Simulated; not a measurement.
What PBE and PBE0 cost for CuBO2

CuBO2 (SMILES O=B[O][Cu-]) has 4 atoms, and is taken here with a charge of −1 and with spin multiplicity 2. A run at the PBE0-D4/def2-SVPD level (100 basis functions) needed 3.3 s, on 4 threads of an Arm Neoverse N1. Every run below took under a minute.

Neighbour distances: Cu–O 1.91 Å, B–O 1.24 to 1.27 Å. Single points, run with an electronic-structure code. Settings: unrestricted. Each run used 4 threads of an Arm Neoverse N1.

Method     Basis                      Energy (hartree)  Wall time  Notes
LDA        def2-TZVPPD                −1811.97515       6.1 s
PBE-D4     def2-TZVPPD                −1815.63603       11 s
r²SCAN-D4  def2-TZVPPD                −1815.96514       7.8 s
B3LYP-D4   def2-TZVPPD                −1816.12914       6.3 s
PBE0-D4    def2-SVPD (100 functions)  −1815.19117       3.3 s
ωB97M-V    def2-TZVPPD                −1815.92947       17 s
B2PLYP     def2-TZVPPD                −1815.67757       8.3 s      12 frozen orbitals

No ratio to PBE-D4/def2-TZVPPD is drawn for the higher levels, because of different settings or searches for a lower state.

The PBE0-D4/def2-SVPD run was launched with:
    dft run input.yaml --threads 4 --pin off --max-ram 10240MiB --backend cpu --events-out ev --progress --plain --runs-dir out

Each time is the wall time of a single run on a shared host, where other jobs can slow it. The program was a development build of December 2026, and later builds may differ in speed. Unless noted, its times include a search for a lower state from other starts. Results belong to these settings; their convergence is not shown here.
